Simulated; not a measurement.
# What PBE and CCSD(T) cost for Si2Te3

Si2Te3 has 5 atoms, and is taken here as neutral and with spin multiplicity 3, which need not be its ground state. A run at the CCSD(T)/def2-SVP level (114 basis functions) finished in 72 s, on 4 threads of an Arm Neoverse V2, building on an earlier run. Every run below took under five minutes.

Neighbour distances: Si–Te 2.47 to 2.59 Å. Single points, run with an electronic-structure code. Settings: unrestricted; no search from other starts; core potential; started from an earlier run. Each one ran with 4 threads of an Arm Neoverse V2.
- LDA (def2-TZVP, 224 functions): 3.1 s; energy −1379.71037 hartree
- PBE-D4 (def2-TZVP, 224 functions): 7.0 s; energy −1382.86355 hartree
- r²SCAN-D4 (def2-TZVP, 224 functions): 17 s; energy −1383.41328 hartree
- PBE0-D4 (def2-TZVP, 224 functions): 19 s; energy −1382.95150 hartree
- MP2 (def2-TZVP, 224 functions; 22 frozen orbitals): 15 s; energy −1380.49788 hartree, correlation energy −1.54787 hartree
- CCSD(T) (def2-SVP, 114 functions; 22 frozen orbitals): 72 s; energy −1379.26811 hartree, correlation energy −0.55200 hartree

No ratio to PBE-D4/def2-TZVP is drawn for the higher levels, because of different settings or a start from an earlier run. ⟨S²⟩ of the unrestricted determinant reaches 2.22, against 2.00 for a pure spin state.

The CCSD(T)/def2-SVP run was launched with `dft run in.yaml --threads 4 --pin off --events-out ev --progress --plain --max-ram 4787MiB`.

Times are wall-clock times, each measured once on a host shared with other jobs, which makes it rough. The times of the program are those of a development build of December 2026. The results hold for the settings shown, and need not be converged.
